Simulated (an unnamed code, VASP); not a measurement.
# LiBiSe2: PBEsol and r²SCAN

The system is a crystal of composition LiBiSe2. A relaxation of cell and atoms at the r²SCAN+rVV10 level (8 atoms, 6×4×4 k mesh) took 76 s in the unnamed code, on 4 threads of an Arm Neoverse V2.

Starting cell: 8 atoms, space group Pmmn, edges of 4.059, 5.785 and 8.081 Å, angles of 90°, 23.72 Å³ per atom. Relaxation of cell and atoms, computed with the unnamed code. Settings: plane waves to 500 eV with PAW; a 6×4×4 k mesh; no spin polarisation. r²SCAN+rVV10 took 76 s on 4 threads of an Arm Neoverse V2. Result: relaxed volume 24.10 Å³/atom, gap 0.94 eV.

The cell is the same as at the start above. Single point with forces and stress, run with VASP 6.6.1. Settings: plane waves to 520 eV with PAW (Bi_d, Li_sv, Se); a 6×4×4 k mesh; no spin polarisation; PBEsol with 1 MPI rank on an Intel Xeon. Result: gap 0.62 eV, largest force 0.009 eV/Å.

The r²SCAN+rVV10 run was launched with `dft run input.yaml --threads 4 --pin off --max-ram 4608MiB --backend cpu --events-out ev --progress --plain --runs-dir out`.

Times are wall-clock times, each measured once on a shared host, where other jobs can slow it. The unnamed code was a development build of December 2026, and later builds may differ in speed. Gaps are read on the k mesh, which can miss the band edges. Results belong to these settings; their convergence is not shown here.
